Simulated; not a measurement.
# Timings for C4H6AlBr: HF and r²SCAN

C4H6AlBr (SMILES [CH][C][CH2][AlH-]1[CH2][Br+]1) has 12 atoms, and is taken here as neutral and with spin multiplicity 1. A run at the r²SCAN-D4/def2-SVP level (136 basis functions) needed 1.5 s, on 2 threads of an Intel Xeon 6975P-C (Granite Rapids). Every run below took under ten seconds.

Neighbour distances include: Al–Br 2.50 Å, C–Br 2.03 Å, Al–C 2.00 to 2.01 Å, C–C 1.20 to 1.45 Å. Single points, run with an electronic-structure code. Each run used 2 threads of an Intel Xeon 6975P-C (Granite Rapids).

| Method | Basis | Energy (hartree) | HOMO–LUMO gap (eV) | Wall time | Notes |
| --- | --- | --- | --- | --- | --- |
| r²SCAN-D4 | def2-SVP (136 functions) | −2971.90956 | 4.35 | 1.5 s | no search from other starts |
| HF | STO-3G (53 functions) | −2936.72602 | – | 0.22 s |  |

No ratio is drawn from the two times, since the runs differ in settings.

The r²SCAN-D4/def2-SVP run was launched with `dft run input.yaml --threads 2 --pin off --max-ram 5220MiB --events-out events.jsonl --progress --plain --runs-dir runs`.

Each time is the wall time of a single run on a shared host, where other jobs can slow it. The times of the program are those of a development build of December 2026. Unless noted, its times include a search for a lower state from other starts. Results belong to these settings; their convergence is not shown here.
